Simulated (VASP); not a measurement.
# Ca3Hg: results and run times by method

The system is a crystal of composition Ca3Hg. A relaxation of cell and atoms at the r²SCAN level (4 atoms, 8×8×8 k mesh) finished in 12 min in VASP, with 1 MPI rank on an Intel Xeon (Emerald Rapids).

Starting cell: 4 atoms, space group Pm-3m, edges of 5.100 Å, angles of 90°, 33.17 Å³ per atom. Relaxations of cell and atoms, run with VASP 6.6.1. Settings: plane waves to 600 eV with PAW (Ca_sv, Hg); no spin polarisation.

| Method | k mesh | Relaxed volume (Å³/atom) | Gap (eV) | Wall time | Hardware |
| --- | --- | --- | --- | --- | --- |
| PBEsol | 7×7×7 | 31.26 | none | 3.7 min | 1 MPI rank, Intel Xeon Platinum 8488C (Sapphire Rapids) |
| r²SCAN | 8×8×8 | 32.57 | none | 12 min | 1 MPI rank, Intel Xeon (Emerald Rapids) |

No ratio is drawn from the two times, since the runs differ in hardware and settings. The time of r²SCAN includes a first step with PBE, which took 52 s.

Each step of the r²SCAN run was launched with `mpirun -np 1 vasp_std > vasp.out`.

Each time is the wall time of a single run on a shared host, where other jobs can slow it. Results belong to these settings; their convergence is not shown here.
